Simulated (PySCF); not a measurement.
# C6H14BP: results and run times by method

C6H14BP (SMILES [BH3-][PH+](C)C1=CCCC1) has 22 atoms, and is taken here as neutral and with spin multiplicity 1. An NMR calculation at the PBE0/pcSseg-1 level (213 basis functions) took 31 s in PySCF, on 1 thread of an Arm Neoverse V2. Every run below took under a minute.

Neighbour distances include: C–P 1.80 to 1.82 Å, B–P 1.91 Å, C–C 1.34 to 1.54 Å, P–H 1.42 Å. NMR calculations, computed with PySCF 2.14.0 (with in-house routines). Settings: pcSseg-1 (213 functions); density fitting. Each one ran with 1 thread of an Arm Neoverse V2.

| Method | Mean C shielding (ppm) | Mean H shielding (ppm) | HOMO–LUMO gap (eV) | Wall time | Notes |
| --- | --- | --- | --- | --- | --- |
| B97-2 | 116.4 | 29.08 | 6.65 | 28 s |  |
| PBE0 | 116.3 | 28.94 | 6.92 | 31 s | continuum solvent, water |

No cost ratio is given, since the runs differ in settings.

Each time is the wall time of a single run on a host shared with other jobs, which makes it rough. The results hold for the settings shown, and need not be converged.
